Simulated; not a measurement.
# W3Se6 at 4 levels of theory: results, times and hardware

The system is a sheet of composition W3Se6. A run at the HSE06 level (9 atoms, 6×6×1 k mesh) needed 11 min, on 8 threads of an Intel Xeon Platinum 8488C (Sapphire Rapids).

Cell: 9 atoms, edges of 3.282, 3.282 and 56.420 Å, angles of 90°, 90° and 120°. Single points with analysis of states, run with an electronic-structure code. Settings: a 9×9×1 k mesh. Hardware for each run: 8 threads of an AMD EPYC 7R43 (Zen 3).

| Method | Basis | Gap (eV) | Wall time | Notes |
| --- | --- | --- | --- | --- |
| LDA+SOC | fully relativistic PAW, 420 eV | 1.07 | 2.1 min | noncollinear spin; also fields on a grid |
| PBE | PAW, 420 eV | 1.19 | 11 s | no spin polarisation |
| r²SCAN+SOC | fully relativistic PAW, 500 eV | 1.24 | 2.7 min | noncollinear spin |

No ratio to PBE is drawn for r²SCAN+SOC, since the runs differ in settings.

Cell: 9 atoms, edges of 3.282, 3.282 and 56.420 Å, angles of 90°, 90° and 120°. Its atoms' positions may differ from those above. Single point with analysis of states, run with an electronic-structure code. Settings: plane waves to 420 eV with PAW; a 6×6×1 k mesh; no spin polarisation. HSE06 took 11 min on 8 threads of an Intel Xeon Platinum 8488C (Sapphire Rapids). Result: gap 1.58 eV.

The HSE06 run was launched with `dft run input.yaml --threads 8 --pin off --max-ram 32768MiB --backend cpu --events-out ev --progress --plain --runs-dir out`.

Times are wall-clock times, each measured once on a shared host, where other jobs can slow it. The program was a development build of December 2026, and later builds may differ in speed. With spin, its times can include a search for a lower state. Gaps are read on the k mesh, which can miss the band edges. Results belong to these settings; their convergence is not shown here.
